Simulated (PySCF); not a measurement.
# The cost of calculations on C4H3NS3

C4H3NS3 (SMILES N#CC1CSC(=S)S1) has 11 atoms, and is taken here as neutral and with spin multiplicity 1. A TDDFT calculation at the PBE0/def2-SVPD level (205 basis functions) finished in 32 s in PySCF, on 1 thread of an Arm Neoverse V1. Every run below took under a minute.

Neighbour distances: C–S 1.62 to 1.85 Å, C–N 1.14 Å, C–C 1.44 to 1.52 Å, C–H 1.09 to 1.10 Å. TDDFT calculations with polarisability, computed with PySCF 2.14.0 (with in-house routines). Settings: density fitting. Hardware for each run: 1 thread of an Arm Neoverse V1.

| Method | Basis | Lowest singlet excitation (eV) | HOMO–LUMO gap (eV) | Wall time | Notes |
| --- | --- | --- | --- | --- | --- |
| PW91 | def2-SVP (139 functions) | 2.95 | 2.78 | 11 s | 1 singlet and 2 triplets; continuum solvent, acetonitrile |
| PBE0 | def2-SVPD (205 functions) | 2.87 | 4.53 | 32 s | 6 singlets and 2 triplets |

No ratio is drawn from the two times, since the runs differ in settings.

Each time is the wall time of a single run on a shared host, where other jobs can slow it. The results hold for the settings shown, and need not be converged.
